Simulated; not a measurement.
# Timings for YIn3N4: PBE, HSE06 and more

The system is a crystal of composition YIn3N4. A run at the HSE06 level (8 atoms, 4×4×2 k mesh) took 48 s, on 4 threads of an Intel Xeon 6975P-C (Granite Rapids).

Cell: 8 atoms, space group Pm, edges of 5.716, 3.623 and 6.263 Å, angles of 90°, 89.9° and 90°, 16.21 Å³ per atom. Single points with forces, stress and bands on a path, computed with an electronic-structure code. Settings: no spin polarisation. Hardware for each run: 4 threads of an Intel Xeon 6975P-C (Granite Rapids).
- PBE (plane waves to 420 eV with PAW; 4×8×4 mesh; also fields on a grid): 6.4 s; gap 0.51 eV, pressure 3.0 GPa, largest force 0.171 eV/Å
- r²SCAN (plane waves to 500 eV with PAW; 4×8×4 mesh): 8.0 s; gap 0.79 eV, pressure 0.0 GPa, largest force 0.002 eV/Å
- HSE06 (plane waves to 420 eV with PAW; 4×4×2 mesh; also fields on a grid): 48 s; gap 1.39 eV, pressure −1.2 GPa, largest force 0.035 eV/Å
- PBE0 (plane waves to 420 eV with PAW; 4×4×2 mesh; also fields on a grid): 50 s; gap 2.05 eV, pressure −1.3 GPa, largest force 0.029 eV/Å

No ratio to PBE is drawn for r²SCAN, HSE06 or PBE0, since the runs differ in settings.

Starting cell: 8 atoms, space group Pm, edges of 5.781, 3.649 and 6.304 Å, angles of 90°, 89.9° and 90°, 16.62 Å³ per atom. Relaxation of cell and atoms, computed with an electronic-structure code. Settings: plane waves to 500 eV with PAW; a 4×6×4 k mesh; no spin polarisation. r²SCAN took 26 s on 4 threads of an Intel Xeon 6975P-C (Granite Rapids). Result: relaxed volume 16.21 Å³/atom, gap 0.79 eV.

The HSE06 run was launched with `dft run input.yaml --threads 4 --pin off --max-ram 6451MiB --backend cpu --events-out ev --progress --plain --runs-dir out`.

Each time is the wall time of a single run on a shared host, where other jobs can slow it. The times of the program are those of a development build of December 2026. Gaps are read on the k mesh, which can miss the band edges. Results belong to these settings; their convergence is not shown here.
